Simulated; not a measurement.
# The cost of calculations on C3H3

C3H3 has 6 atoms, and is taken here with a charge of +2 and with spin multiplicity 2. A run at the B3LYP/pcseg-3 level (279 basis functions) took 85 s, on 2 threads of an AMD EPYC (Zen 3). Every run below took under five minutes.

Neighbour distances: C–C 1.36 Å, C–H 1.09 Å. Single point, computed with an electronic-structure code. Settings: def2-TZVPD (138 functions); unrestricted. PBE0 took 1.7 min on 1 thread of an AMD EPYC (Zen 3). Result: energy −114.87309 hartree.

Another geometry was used too. Neighbour distances: C–C 1.38 Å, C–H 1.07 Å. Single point, run with an electronic-structure code. Settings: pcseg-3 (279 functions); unrestricted. B3LYP took 85 s on 2 threads of an AMD EPYC (Zen 3). Result: energy −115.02593 hartree.

The B3LYP/pcseg-3 run was launched with `dft run input.yaml --threads 2 --pin off --max-ram 5400MiB --backend cpu --events-out ev --progress --plain --runs-dir out`.

Each time is the wall time of a single run on a host shared with other jobs, which makes it rough. The times of the program are those of a development build of December 2026. Unless noted, its times include a search for a lower state from other starts. Results belong to these settings; their convergence is not shown here.
